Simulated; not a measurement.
# What PBE and RPA@PBE cost for NiP2H8

NiP2H8 has 11 atoms, and is taken here as neutral and with spin multiplicity 3, which need not be its ground state. A run at the RPA@PBE/def2-TZVP level (167 basis functions) finished in 4.5 s, on 2 threads of an Intel Xeon 6975P-C (Granite Rapids), building on an earlier run.

Neighbour distances: Ni–P 2.17 Å, Ni–H 1.55 to 1.56 Å, P–H 1.43 to 1.44 Å. Single points, run with an electronic-structure code. Settings: def2-TZVP (167 functions); unrestricted; no search from other starts; started from an earlier run. Hardware for each run: 2 threads of an Intel Xeon 6975P-C (Granite Rapids).

| Method | Energy (hartree) | Correlation energy (hartree) | Wall time | Notes |
| --- | --- | --- | --- | --- |
| PBE-D4 | −2195.26737 | – | 2.6 s |  |
| revPBE-D4 | −2195.62796 | – | 2.6 s |  |
| B97M-V | −2195.31480 | – | 11 s |  |
| r²SCAN-D4 | −2195.75665 | – | 5.0 s |  |
| HF | −2192.88118 | – | 7.5 s |  |
| B3LYP-D4 | −2195.91289 | – | 5.5 s |  |
| HSE06-D4 | −2195.27970 | – | 5.5 s |  |
| ωB97M-V | −2195.62908 | – | 31 s |  |
| B2PLYP | −2195.30084 | – | 8.0 s | 15 frozen orbitals |
| RPA@PBE | −2194.30922 | −1.62771 | 4.5 s | 15 frozen orbitals |

No ratio to PBE-D4 is drawn for the higher levels, because of a start from an earlier run.

The RPA@PBE run was launched with `dft run in.yaml --threads 2 --pin off --events-out ev --progress --plain --max-ram 4352MiB`.

Each time is the wall time of a single run on a shared host, where other jobs can slow it. The times of the program are those of a development build of December 2026. Results belong to these settings; their convergence is not shown here.
